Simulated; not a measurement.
# Timings for BPH4S: PBE, CCSD(T) and more

BPH4S has 7 atoms, and is taken here with a charge of +1 and with spin multiplicity 2. A run at the CCSD(T)/def2-TZVPP level (171 basis functions) finished in 2.0 min, on 2 threads of an Intel Xeon at 2.5 GHz. Every run below took under five minutes.

Neighbour distances include: B–S 1.77 Å, B–P 1.89 Å, S–H 1.35 Å, P–H 1.42 Å. Single points, run with an electronic-structure code. Settings: unrestricted. Hardware for each run: 2 threads of an Intel Xeon at 2.5 GHz.

| Method | Basis | Energy (hartree) | Correlation energy (hartree) | Wall time | Notes |
| --- | --- | --- | --- | --- | --- |
| PBE-D4 | def2-TZVPP (171 functions) | −766.13501 | – | 8.5 s |  |
| r²SCAN-D4 | def2-TZVPP (171 functions) | −766.43458 | – | 11 s |  |
| B3LYP-D4 | def2-TZVPP (171 functions) | −766.55592 | – | 11 s |  |
| PBE0-D4 | def2-TZVPP (171 functions) | −766.19954 | – | 11 s |  |
| ωB97M-V | def2-TZVPP (171 functions) | −766.42775 | – | 28 s |  |
| B2PLYP | def2-TZVPP (171 functions) | −766.21952 | – | 17 s | 11 frozen orbitals |
| MP2 | def2-QZVPP (317 functions) | −765.47327 | −0.43476 | 59 s | 11 frozen orbitals |
| CCSD(T) | def2-TZVPP (171 functions) | −765.49313 | −0.47685 | 2.0 min | 11 frozen orbitals |

No ratio to PBE-D4/def2-TZVPP is drawn for the higher levels, because of different settings or searches for a lower state.

The CCSD(T)/def2-TZVPP run was launched with `dft run in.yaml --threads 2 --pin off --events-out ev --progress --plain --max-ram 4352MiB`.

Each time is the wall time of a single run on a host shared with other jobs, which makes it rough. The times of the program are those of a development build of December 2026. Unless noted, its times include a search for a lower state from other starts. The results hold for the settings shown, and need not be converged.
